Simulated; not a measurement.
# The cost of calculations on CH6LiSi

CH6LiSi has 9 atoms, and is taken here with a charge of +1 and with spin multiplicity 1. A run at the CCSD(T)/def2-TZVPPD level (209 basis functions) took 41 s, on 2 threads of an Arm Neoverse V1.

Neighbour distances include: Si–C 1.92 Å, Li–C 1.92 Å, Si–H 1.48 Å, C–H 1.10 Å. Single points, computed with an electronic-structure code. Settings: def2-TZVPPD (209 functions). Hardware for each run: 2 threads of an Arm Neoverse V1.
- PBE-D4: 2.4 s; energy −338.29233 hartree
- r²SCAN-D4: 4.7 s; energy −338.47546 hartree
- B3LYP-D4: 3.8 s; energy −338.57727 hartree
- PBE0-D4: 3.1 s; energy −338.34025 hartree, HOMO–LUMO gap 8.03 eV
- ωB97M-V: 11 s; energy −338.46490 hartree
- CCSD(T) (6 frozen orbitals): 41 s; energy −337.98240 hartree, correlation energy −0.40597 hartree

On like hardware and at like settings, r²SCAN-D4 took about 2.0 times as long as PBE-D4, ωB97M-V about 4.7 times and CCSD(T) about 17 times.

The CCSD(T) run was launched with `dft run in.yaml --threads 2 --pin off --events-out ev --progress --plain --max-ram 5222MiB`.

Each time is the wall time of a single run on a shared host, where other jobs can slow it. The times of the program are those of a development build of December 2026. Unless noted, its times include a search for a lower state from other starts. Results belong to these settings; their convergence is not shown here.
